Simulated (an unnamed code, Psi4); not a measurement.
# BiH2Cl at 6 levels of theory: results, times and hardware

BiH2Cl has 4 atoms, and is taken here as neutral and with spin multiplicity 3, which need not be its ground state. A run at the PBE0-DH/def2-TZVPP level (120 basis functions) needed 7.8 s in Psi4, on 1 thread of an Intel Xeon Platinum 8488C (Sapphire Rapids).

Neighbour distances: Bi–Cl 2.45 Å, Bi–H 1.79 Å. Single points, run with the unnamed code. Settings: def2-TZVP (99 functions); unrestricted; no search from other starts; core potential. Each one ran with 4 threads of an Arm Neoverse V2.

| Method | Energy (hartree) | Notes |
| --- | --- | --- |
| PBE-D4 | −675.76466 | started from an earlier run |
| r²SCAN-D4 | −675.99028 | started from an earlier run |
| PBE0-D4 | −675.76886 |  |

No ratio to PBE-D4 is drawn for r²SCAN-D4 or PBE0-D4, because of different settings or a start from an earlier run.

Another geometry was used too. Neighbour distances: Bi–Cl 2.50 Å, Bi–H 1.77 Å. Single points, computed with Psi4 1.11. Settings: unrestricted; core potential.

| Method | Basis | Energy (hartree) | Dipole (D) | Wall time | Hardware | Notes |
| --- | --- | --- | --- | --- | --- | --- |
| SVWN5 | def2-TZVP (99 functions) | −674.15597 | 1.39 | 14 s | 1 thread, Intel Xeon at 2.6 GHz (Ice Lake) |  |
| M06-L | def2-TZVP (99 functions) | −676.03754 | 1.74 | 43 s | 1 thread, Intel Xeon at 2.6 GHz (Ice Lake) |  |
| PBE0-DH | def2-TZVPP (120 functions) | −675.66118 | – | 7.8 s | 1 thread, Intel Xeon Platinum 8488C (Sapphire Rapids) | 9 frozen orbitals; density fitting; density fitting for correlation |

At the same numerical settings on the same kind of machine, M06-L/def2-TZVP took about 3.2 times as long as SVWN5/def2-TZVP. No ratio to SVWN5/def2-TZVP is drawn for PBE0-DH/def2-TZVPP, since the runs differ in hardware and settings.

The PBE0-DH/def2-TZVPP run was launched with `psi4 -n 1 biclh2.in biclh2.out`.

Each time is the wall time of a single run on a shared host, where other jobs can slow it. The results hold for the settings shown, and need not be converged.
